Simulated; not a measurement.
# Timings for Li3Si3: PBE, CCSD(T) and more

Li3Si3 has 6 atoms, and is taken here with a charge of +1 and with spin multiplicity 1. A run at the CCSD(T)/def2-TZVPP level (183 basis functions) took 13 s, on 4 threads of an Arm Neoverse V2, building on an earlier run. Every run below took under a minute.

Neighbour distances: Si–Si 2.31 Å, Li–Si 2.60 Å. Single points, run with an electronic-structure code. Settings: no search from other starts. Each run used 4 threads of an Arm Neoverse V2.

| Method | Basis | Energy (hartree) | Correlation energy (hartree) | HOMO–LUMO gap (eV) | Wall time | Notes |
| --- | --- | --- | --- | --- | --- | --- |
| PBE-D4 | def2-TZVP (153 functions) | −890.42119 | – | 2.59 | 1.1 s | started from an earlier run |
| revPBE-D4 | def2-TZVP (153 functions) | −890.75638 | – | 2.60 | 1.1 s | started from an earlier run |
| r²SCAN-D4 | def2-TZVP (153 functions) | −890.82613 | – | 2.82 | 2.5 s | started from an earlier run |
| HF | 6-31G (66 functions) | −888.85742 | – | 8.38 | 0.25 s |  |
| LC-ωPBE | def2-TZVP (153 functions) | −890.54818 | – | 8.10 | 1.5 s | started from an earlier run |
| PBE0-D4 | def2-TZVP (153 functions) | −890.50308 | – | 4.10 | 1.3 s | started from an earlier run |
| ωB97M-V | def2-TZVP (153 functions) | −890.83044 | – | 7.42 | 5.5 s | started from an earlier run |
| MP2 | def2-TZVP (153 functions) | −889.45907 | −0.45171 | – | 0.90 s | 15 frozen orbitals; started from an earlier run |
| RPA@PBE | def2-TZVP (153 functions) | −889.76761 | −0.79993 | – | 2.2 s | 15 frozen orbitals; started from an earlier run |
| CCSD(T) | def2-TZVPP (183 functions) | −889.52605 | −0.51769 | – | 13 s | 15 frozen orbitals; started from an earlier run |

No ratio to PBE-D4/def2-TZVP is drawn for the higher levels, because of different settings or a start from an earlier run.

The CCSD(T)/def2-TZVPP run was launched with `dft run in.yaml --threads 4 --pin off --events-out ev --progress --plain --max-ram 3916MiB`.

Times are wall-clock times, each measured once on a host shared with other jobs, which makes it rough. The times of the program are those of a development build of December 2026. Results belong to these settings; their convergence is not shown here.
